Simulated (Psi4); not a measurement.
# Timings for C3H2Cl: HF, HSE06 and more

C3H2Cl has 6 atoms, and is taken here as neutral and with spin multiplicity 2. A run at the HSE06/def2-SVPD level (103 basis functions) finished in 47 s in Psi4, on 1 thread of an Intel Xeon 6975P-C (Granite Rapids). Every run below took under five minutes.

Neighbour distances: C–Cl 1.60 Å, C–C 1.36 to 1.40 Å, C–H 1.07 Å. Single points, computed with Psi4 1.11. Settings: unrestricted. Each run used 1 thread of an Intel Xeon 6975P-C (Granite Rapids).

| Method | Basis | Energy (hartree) | Dipole (D) | Wall time | Notes |
| --- | --- | --- | --- | --- | --- |
| HF | 3-21G (44 functions) | −571.19210 | 0.53 | 1.1 s |  |
| B3LYP | 6-31G* (68 functions) | −575.51066 | 0.26 | 13 s | Cartesian functions |
| HSE06 | def2-SVPD (103 functions) | −575.04655 | 0.32 | 47 s | also forces |
| TPSSh | def2-SVPD (103 functions) | −575.33473 | 0.27 | 65 s |  |

No ratio to HF/3-21G is drawn for B3LYP/6-31G*, HSE06/def2-SVPD or TPSSh/def2-SVPD, since the runs differ in settings. ⟨S²⟩ of the unrestricted determinant reaches 0.97, against 0.75 for a pure spin state.

The HSE06/def2-SVPD run was launched with `psi4 -n 1 calc.in calc.out`.

Each time is the wall time of a single run on a host shared with other jobs, which makes it rough. Results belong to these settings; their convergence is not shown here.
